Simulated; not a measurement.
# The cost of calculations on GeAsH3

GeAsH3 has 5 atoms, and is taken here as neutral and with spin multiplicity 3, which need not be its ground state. A run at the CCSDT(Q)/cc-pVTZ level (128 basis functions) needed 33 s, on one NVIDIA H100 GPU and 2 threads of an AMD EPYC 7R13 (Zen 3).

Neighbour distances: Ge–As 2.42 Å, Ge–H 1.54 Å. Single points, computed with an electronic-structure code. Settings: cc-pVTZ (128 functions); unrestricted.

| Method | Energy (hartree) | Correlation energy (hartree) | Wall time | Hardware | Notes |
| --- | --- | --- | --- | --- | --- |
| PBE | −4314.06014 | – | 3.4 s | 1 × NVIDIA H100 + 2 threads, AMD EPYC 7R13 (Zen 3) |  |
| B97M-V | −4313.91812 | – | 5.5 s | 1 × NVIDIA H100 + 2 threads, AMD EPYC 7R13 (Zen 3) |  |
| r²SCAN | −4314.70235 | – | 3.4 s | 1 × NVIDIA H100 + 2 threads, AMD EPYC 7R13 (Zen 3) |  |
| HF | −4311.39181 | – | 4.2 s | 1 thread, AMD EPYC 7R13 (Zen 3) |  |
| B3LYP | −4314.81368 | – | 2.5 s | 1 × NVIDIA H100 + 2 threads, AMD EPYC 7R13 (Zen 3) |  |
| PBE0 | −4314.18614 | – | 4.1 s | 1 × NVIDIA H100 + 2 threads, AMD EPYC 7R13 (Zen 3) |  |
| ωB97M-V | −4314.46960 | – | 3.1 s | 1 × NVIDIA H100 + 2 threads, AMD EPYC 7R13 (Zen 3) |  |
| B2PLYP | −4313.89088 | – | 2.9 s | 1 × NVIDIA H100 + 2 threads, AMD EPYC 7R13 (Zen 3) | 28 frozen orbitals |
| RPA@PBE | −4311.78305 | −0.43729 | 7.0 s | 1 × NVIDIA H100 + 2 threads, AMD EPYC 7R13 (Zen 3) | 28 frozen orbitals |
| CCSD(T) | −4311.65029 | −0.25848 | 8.5 s | 1 × NVIDIA H100 + 2 threads, AMD EPYC 7R13 (Zen 3) | 28 frozen orbitals |
| CCSDT(Q) | −4311.65198 | −0.26017 | 33 s | 1 × NVIDIA H100 + 2 threads, AMD EPYC 7R13 (Zen 3) | 28 frozen orbitals |

No ratio to PBE is drawn for the higher levels, because of searches for a lower state. CCSDT(Q) lies 1.69 millihartree below CCSD(T).

Another geometry was used too. Neighbour distances: Ge–As 2.42 Å, Ge–H 1.55 to 1.64 Å. The geometry need not be a minimum. Single points, computed with an electronic-structure code. Settings: cc-pVDZ (69 functions). Hardware for each run: 1 thread of an Intel Xeon at 2.5 GHz.

| Method | Energy (hartree) | Correlation energy (hartree) | Wall time | Notes |
| --- | --- | --- | --- | --- |
| PBE | −4313.91609 | – | 4.9 s | unrestricted |
| MP2 | −4311.40936 | −0.17234 | 4.9 s | 28 frozen orbitals; restricted open-shell; no search from other starts |

No ratio is drawn from the two times, since the runs differ in settings.

The CCSDT(Q)/cc-pVTZ run was launched with `dft run in.yaml --threads 2 --pin off --events-out ev --progress --plain --max-ram 24576MiB --backend cuda --devices 0, --max-vram 18GiB`.

Each time is the wall time of a single run on a shared host, where other jobs can slow it. Other jobs may have used the GPU too. The times of the program are those of a development build of December 2026. Unless noted, its times include a search for a lower state from other starts. The results hold for the settings shown, and need not be converged.
